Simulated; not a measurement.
# C2H4LiO2 at 11 levels of theory: results, times and hardware

C2H4LiO2 has 9 atoms, and is taken here with a charge of +1 and with spin multiplicity 1. A run at the CCSD(T)/def2-TZVPPD level (244 basis functions) finished in 33 s, on 4 threads of an Intel Xeon 6975P-C (Granite Rapids). Every run below took under a minute.

Neighbour distances: C–O 1.23 to 1.44 Å, Li–O 1.75 Å, C–H 1.09 Å. Single points, run with an electronic-structure code. Each one ran with 4 threads of an Intel Xeon 6975P-C (Granite Rapids).

| Method | Basis | Energy (hartree) | Correlation energy (hartree) | HOMO–LUMO gap (eV) | Wall time | Notes |
| --- | --- | --- | --- | --- | --- | --- |
| PBE-D4 | def2-TZVPPD (244 functions) | −236.23219 | – | – | 1.0 s |  |
| revPBE-D4 | def2-TZVPPD (244 functions) | −236.45650 | – | – | 1.4 s |  |
| B97M-V | def2-TZVPPD (244 functions) | −236.49306 | – | – | 3.7 s |  |
| r²SCAN-D4 | def2-TZVPPD (244 functions) | −236.38952 | – | – | 1.8 s |  |
| HF | STO-3G (29 functions) | −232.06053 | – | – | 0.10 s |  |
| HSE06-D4 | def2-TZVPPD (244 functions) | −236.22861 | – | – | 1.6 s |  |
| PBE0-D4 | def2-TZVPPD (244 functions) | −236.24086 | – | 8.78 | 1.3 s |  |
| ωB97M-V | def2-TZVPPD (244 functions) | −236.42513 | – | – | 4.1 s |  |
| B2PLYP | def2-TZVPPD (244 functions) | −236.34332 | – | – | 3.2 s | 4 frozen orbitals |
| MP2 | def2-QZVPPD (425 functions) | −236.08518 | −0.87884 | – | 11 s | 4 frozen orbitals |
| CCSD(T) | def2-TZVPPD (244 functions) | −236.07424 | −0.87851 | – | 33 s | 4 frozen orbitals |

At the same numerical settings on the same kind of machine, ωB97M-V/def2-TZVPPD took about 4.1 times as long as PBE-D4/def2-TZVPPD, B2PLYP/def2-TZVPPD about 3.2 times and CCSD(T)/def2-TZVPPD about 33 times. No ratio to PBE-D4/def2-TZVPPD is drawn for MP2/def2-QZVPPD, since the runs differ in settings.

The CCSD(T)/def2-TZVPPD run was launched with `dft run in.yaml --threads 4 --pin off --events-out ev --progress --plain --max-ram 9574MiB`.

Each time is the wall time of a single run on a host shared with other jobs, which makes it rough. The times of the program are those of a development build of December 2026. Unless noted, its times include a search for a lower state from other starts. Results belong to these settings; their convergence is not shown here.
